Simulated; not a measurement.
# Timings for CH3IOSi: BLYP, CCSD(T) and more

CH3IOSi (SMILES I[SiH]1CO1) has 7 atoms, and is taken here as neutral and with spin multiplicity 1. A run at the CCSD(T)/def2-TZVPP level (196 basis functions) finished in 1.8 min, on 2 threads of an AMD EPYC 7B13 (Zen 3).

Neighbour distances include: Si–I 2.41 Å, Si–O 1.65 Å, Si–C 1.80 Å, C–O 1.49 Å. Single points, computed with an electronic-structure code. Settings: core potential. Each run used 2 threads of an AMD EPYC 7B13 (Zen 3).

| Method | Basis | Energy (hartree) | Correlation energy (hartree) | HOMO–LUMO gap (eV) | Dipole (D) | Wall time | Notes |
| --- | --- | --- | --- | --- | --- | --- | --- |
| BLYP-D4 | def2-TZVPP (196 functions) | −702.34024 | – | 4.71 | – | 2.0 s |  |
| revPBE-D4 | def2-TZVPP (196 functions) | −702.37805 | – | 4.79 | – | 2.1 s |  |
| B97M-V | def2-TZVPP (196 functions) | −702.30359 | – | 5.30 | – | 8.0 s |  |
| r²SCAN-D4 | def2-TZVPP (196 functions) | −702.44813 | – | 5.30 | 1.53 | 4.9 s | also forces |
| HSE06-D4 | def2-TZVPP (196 functions) | −702.17041 | – | 6.05 | – | 3.7 s |  |
| PBE0-D4 | def2-TZVPP (196 functions) | −702.18422 | – | 6.81 | – | 3.4 s |  |
| r²SCAN0-D4 | def2-TZVPP (196 functions) | −702.40139 | – | 7.15 | – | 5.5 s |  |
| PBE-QIDH | def2-TZVPP (196 functions) | −701.92392 | – | – | – | 6.0 s | 11 frozen orbitals |
| MP2 | def2-QZVPP (356 functions) | −701.38727 | −1.22509 | – | – | 17 s | 11 frozen orbitals |
| RPA@PBE | def2-TZVPP (196 functions) | −701.54700 | −1.45231 | – | – | 6.0 s | 11 frozen orbitals |
| CCSD(T) | def2-TZVPP (196 functions) | −701.18269 | −1.03655 | – | – | 1.8 min | 11 frozen orbitals |

On like hardware and at like settings, PBE-QIDH/def2-TZVPP took about 3.0 times as long as BLYP-D4/def2-TZVPP, RPA@PBE/def2-TZVPP about 3.0 times and CCSD(T)/def2-TZVPP about 52 times. No ratio to BLYP-D4/def2-TZVPP is drawn for r²SCAN-D4/def2-TZVPP or MP2/def2-QZVPP, since the runs differ in settings.

The CCSD(T)/def2-TZVPP run was launched with `dft run in.yaml --threads 2 --pin off --events-out ev --progress --plain --max-ram 4352MiB`.

Times are wall-clock times, each measured once on a shared host, where other jobs can slow it. The times of the program are those of a development build of December 2026. Unless noted, its times include a search for a lower state from other starts. Results belong to these settings; their convergence is not shown here.
